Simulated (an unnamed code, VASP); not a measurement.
# Timings for K2Pt: r²SCAN

The system is a crystal of composition K2Pt. A relaxation of cell and atoms at the r²SCAN+rVV10 level (3 atoms, 8×8×8 k mesh) needed 60 min in VASP, with 1 MPI rank on an Intel Xeon.

Starting cell: 3 atoms, space group I4/mmm, edges of 5.691 Å, angles of 136.5°, 136.5° and 63.2°, 28.71 Å³ per atom. Relaxation of cell and atoms, computed with VASP 6.6.1. Settings: plane waves to 550 eV with PAW (K_sv, Pt); an 8×8×8 k mesh; no spin polarisation. r²SCAN+rVV10 took 60 min with 1 MPI rank on an Intel Xeon. Result: relaxed volume 28.82 Å³/atom, gap 0.31 eV.

The time of r²SCAN+rVV10 includes a first relaxation with PBE, which took 13 min.

Starting cell: 3 atoms, space group I4/mmm, edges of 6.287 Å, angles of 138.5°, 138.5° and 60.2°, 36.05 Å³ per atom. Relaxation of cell and atoms, run with the unnamed code. Settings: plane waves to 420 eV with PAW; a 6×6×6 k mesh; no spin polarisation. PBEsol result: relaxed volume 28.71 Å³/atom, gap 0.04 eV.

Each step of the r²SCAN+rVV10 run was launched with `mpirun -np 1 vasp_std > vasp.out`.

Each time is the wall time of a single run on a shared host, where other jobs can slow it. The unnamed code was a development build of December 2026. Gaps are read on the k mesh, which can miss the band edges. The results hold for the settings shown, and need not be converged.
